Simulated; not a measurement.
# How long does CCSD(T) take for C3H6BNO?

C3H6BNO (SMILES COB(C)C#N) has 12 atoms, and is taken here as neutral and with spin multiplicity 1. A run at the CCSD(T)/def2-SVP level (114 basis functions) needed 18 s, on 2 threads of an Intel Xeon at 2.7 GHz. Every run below took under a minute.

Neighbour distances include: C–O 1.41 Å, C–N 1.16 Å, B–O 1.34 Å, B–C 1.56 to 1.57 Å. Single points, run with an electronic-structure code. Each one ran with 2 threads of an Intel Xeon at 2.7 GHz.

| Method | Basis | Energy (hartree) | Correlation energy (hartree) | Wall time | Notes |
| --- | --- | --- | --- | --- | --- |
| MP2 | def2-TZVPP (270 functions) | −272.27348 | −1.01383 | 11 s | 6 frozen orbitals |
| CCSD(T) | def2-SVP (114 functions) | −271.84668 | −0.89954 | 18 s | 6 frozen orbitals |

No cost ratio is given, since the runs differ in settings.

Another geometry was used too. Neighbour distances include: C–O 1.41 Å, C–N 1.15 Å, B–O 1.33 Å, B–C 1.55 to 1.59 Å. Single point, run with an electronic-structure code. Settings: def2-SVP (114 functions); no search from other starts. r²SCAN-D4 took 1.9 s on 2 threads of an Intel Xeon at 2.7 GHz. Result: energy −272.43380 hartree.

The CCSD(T)/def2-SVP run was launched with `dft run input.yaml --threads 2 --pin off --max-ram 4350MiB --events-out events.jsonl --progress --plain --runs-dir runs`.

Each time is the wall time of a single run on a host shared with other jobs, which makes it rough. The times of the program are those of a development build of December 2026. Unless noted, its times include a search for a lower state from other starts. Results belong to these settings; their convergence is not shown here.
